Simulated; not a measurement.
# What PBE and r²SCAN cost for AuSe2Cl

The system is a crystal of composition AuSe2Cl. A run at the r²SCAN level (8 atoms, 5×5×2 k mesh) needed 17 s, on 1 thread of an Intel Xeon 6975P-C (Granite Rapids). Every run below took under a minute.

Cell: 8 atoms, space group Cmcm, edges of 3.865, 6.023 and 8.434 Å, angles of 90°, 90° and 71.3°, 23.24 Å³ per atom. Single point with forces and stress, computed with an electronic-structure code. Settings: plane waves to 420 eV with PAW; a 5×5×2 k mesh; no spin polarisation. PBE took 6.6 s on 1 thread of an Intel Xeon 6975P-C (Granite Rapids). Result: gap 0.10 eV, pressure −1.9 GPa, largest force 1.242 eV/Å.

The forces show that the atoms are well away from equilibrium.

Another cell: 8 atoms, space group Cmcm, edges of 3.876, 6.041 and 8.460 Å, angles of 90°, 90° and 71.3°, 23.45 Å³ per atom. Single point with forces, stress and fields on a grid, computed with an electronic-structure code. Settings: plane waves to 500 eV with PAW; a 5×5×2 k mesh; no spin polarisation. r²SCAN took 17 s on 1 thread of an Intel Xeon 6975P-C (Granite Rapids). Result: gap 0.21 eV, pressure −4.3 GPa, largest force 1.516 eV/Å.

The forces show that the atoms are well away from equilibrium.

The r²SCAN run was launched with `dft run input.yaml --threads 1 --pin off --max-ram 2560MiB --backend cpu --events-out ev --progress --plain --runs-dir out`.

Each time is the wall time of a single run on a host shared with other jobs, which makes it rough. The program was a development build of December 2026, and later builds may differ in speed. Gaps are read on the k mesh, which can miss the band edges. Results belong to these settings; their convergence is not shown here.
